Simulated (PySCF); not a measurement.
C4H5F2O3: results and run times by method

C4H5F2O3 (SMILES CC(F)(F)OCC(=O)[O-]) has 14 atoms, and is taken here with a charge of −1 and with spin multiplicity 1. A TDDFT calculation at the PBE0/def2-SVPD level (235 basis functions) took 1.9 min in PySCF, on 1 thread of an Arm Neoverse N1. Every run below took under five minutes.

Neighbour distances: C–F 1.37 to 1.42 Å, C–O 1.23 to 1.44 Å, C–C 1.51 to 1.61 Å, C–H 1.09 to 1.10 Å. TDDFT calculations with polarisability, run with PySCF 2.14.0 (with in-house routines). Settings: density fitting. Hardware for each run: 1 thread of an Arm Neoverse N1.

Method  Basis                      Lowest singlet excitation (eV)  HOMO–LUMO gap (eV)  Wall time  Notes
B3LYP   def2-SVP (151 functions)   5.92                            6.79                36 s       6 singlets and 2 triplets; Tamm–Dancoff
PBE0    def2-SVPD (235 functions)  5.44                            6.35                1.9 min    6 singlets and 2 triplets; also fields on a grid

No ratio is drawn from the two times, since the runs differ in settings.

Times are wall-clock times, each measured once on a shared host, where other jobs can slow it. Results belong to these settings; their convergence is not shown here.
